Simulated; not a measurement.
# What PBE and r²SCAN cost for Os3Au

The system is a crystal of composition Os3Au. A run at the r²SCAN level (4 atoms, 12×10×6 k mesh) took 44 s, on 1 thread of an Arm Neoverse V2. Every run below took under five minutes.

Cell: 4 atoms, space group Pmmm, edges of 2.768, 3.896 and 5.615 Å, angles of 90°, 15.14 Å³ per atom. Single points with forces and stress, run with an electronic-structure code. Settings: a 12×10×6 k mesh; no spin polarisation. Each one ran with 1 thread of an Arm Neoverse V2.

| Method | Basis | Gap (eV) | Pressure (GPa) | Largest force (eV/Å) | Wall time | Notes |
| --- | --- | --- | --- | --- | --- | --- |
| PBE | PAW, 420 eV | none | 0.0 | 0.000 | 78 s | also bands on a path, DOS, Bader charges, populations and fields on a grid |
| r²SCAN | PAW, 500 eV | none | −6.5 | 0.196 | 44 s |  |

No ratio is drawn from the two times, since the runs differ in settings.

The r²SCAN run was launched with `dft run input.yaml --threads 1 --pin off --max-ram 2560MiB --backend cpu --events-out ev --progress --plain --runs-dir out`.

Each time is the wall time of a single run on a shared host, where other jobs can slow it. The program was a development build of December 2026, and later builds may differ in speed. The results hold for the settings shown, and need not be converged.
